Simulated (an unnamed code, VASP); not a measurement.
# Al33O48: results and run times by method

The system is a supercell of composition Al33O48 with a charge of +1 per cell. A run at the HSE06 level (81 atoms, 1×1×1 k mesh) took 43 s in the unnamed code, on 8 threads of an Arm Neoverse V2.

Cell: 81 atoms, edges of 10.361 Å, angles of 55.3°, 8.65 Å³ per atom. Single points with forces, computed with the unnamed code. Settings: no spin polarisation. Each one ran with 8 threads of an Arm Neoverse V2.
- PBE (plane waves to 420 eV with PAW (an earlier set); 1×1×1 shifted mesh): 5.5 s; gap 1.49 eV, largest force 0.040 eV/Å
- r²SCAN (plane waves to 500 eV with PAW (an earlier set); 1×1×1 mesh): 5.8 s; gap 2.35 eV, largest force 0.172 eV/Å
- HSE06 (plane waves to 420 eV with PAW (an earlier set); 1×1×1 mesh): 43 s; gap 2.61 eV, largest force 0.207 eV/Å

No ratio to PBE is drawn for r²SCAN or HSE06, since the runs differ in settings. At one k point in this cell, the results of HSE06 may be off.

The cell is the same as above. Single points with forces and stress, run with VASP 6.6.1. Settings: plane waves to 520 eV with PAW (Al, O); a 1×1×1 k mesh; no spin polarisation.
- PBE (also fields on a grid): largest force 0.019 eV/Å
- HSE06 (PRECFOCK = Fast): largest force 0.183 eV/Å

The HSE06 (unnamed code) run was launched with `dft run input.yaml --threads 8 --pin off --max-ram 19783MiB --backend cpu --events-out ev --progress --plain --runs-dir out`.

Each time is the wall time of a single run on a shared host, where other jobs can slow it. The times of the unnamed code are those of a development build of December 2026. Gaps lie between the cell's highest filled and lowest empty level on the k mesh. The 1×1×1 mesh is coarse, and a denser one would cost more. The results hold for the settings shown, and need not be converged.
